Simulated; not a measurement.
# Timings for C2H9B3: HF and r²SCAN

C2H9B3 (SMILES BBC(B)C) has 14 atoms, and is taken here as neutral and with spin multiplicity 1. A run at the r²SCAN-D4/def2-SVP level (115 basis functions) finished in 2.4 s, on 2 threads of an Arm Neoverse V1. Every run below took under ten seconds.

Neighbour distances include: C–C 1.53 Å, B–C 1.56 to 1.59 Å, B–B 1.62 Å, C–H 1.09 to 1.10 Å. Single points, computed with an electronic-structure code. Hardware for each run: 2 threads of an Arm Neoverse V1.

| Method | Basis | Energy (hartree) | Wall time | Notes |
| --- | --- | --- | --- | --- |
| r²SCAN-D4 | def2-SVP (115 functions) | −155.86554 | 2.4 s | no search from other starts |
| HF | STO-3G (34 functions) | −153.12405 | 0.16 s |  |

No cost ratio is given, since the runs differ in settings.

The r²SCAN-D4/def2-SVP run was launched with `dft run input.yaml --threads 2 --pin off --max-ram 4350MiB --events-out events.jsonl --progress --plain --runs-dir runs`.

Times are wall-clock times, each measured once on a host shared with other jobs, which makes it rough. The times of the program are those of a development build of December 2026. Unless noted, its times include a search for a lower state from other starts. The results hold for the settings shown, and need not be converged.
